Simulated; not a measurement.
What r²SCAN and CCSD(T) cost for CH6AsMg

CH6AsMg (SMILES [CH3][Mg][AsH3+]) has 9 atoms, and is taken here with a charge of +1 and with spin multiplicity 1. A run at the CCSD(T)/def2-TZVP level (147 basis functions) finished in 32 s, on 2 threads of an Arm Neoverse V2. Every run below took under a minute.

Neighbour distances: Mg–As 2.73 Å, Mg–C 2.07 Å, As–H 1.51 Å, C–H 1.10 Å. Single points, computed with an electronic-structure code. Each run used 2 threads of an Arm Neoverse V2.

Method   Basis                       Energy (hartree)  Correlation energy (hartree)  HOMO–LUMO gap (eV)  Wall time  Notes
PBE0     def2-TZVPD (180 functions)  −2476.99734       –                             5.47                4.5 s      also forces
CCSD(T)  def2-TZVP (147 functions)   −2475.64897       −0.69597                      –                   32 s       11 frozen orbitals

No ratio is drawn from the two times, since the runs differ in settings.

Another geometry was used too. Neighbour distances: Mg–As 3.00 Å, Mg–C 2.08 Å, As–H 1.49 Å, C–H 1.09 Å. Single point, run with an electronic-structure code. Settings: def2-SVP (94 functions); no search from other starts. r²SCAN-D4 took 1.5 s on 2 threads of an Arm Neoverse V2. Result: energy −2476.96750 hartree.

The CCSD(T)/def2-TZVP run was launched with:
    dft run input.yaml --threads 2 --pin off --max-ram 4350MiB --events-out events.jsonl --progress --plain --runs-dir runs

Each time is the wall time of a single run on a shared host, where other jobs can slow it. The times of the program are those of a development build of December 2026. Unless noted, its times include a search for a lower state from other starts. Results belong to these settings; their convergence is not shown here.
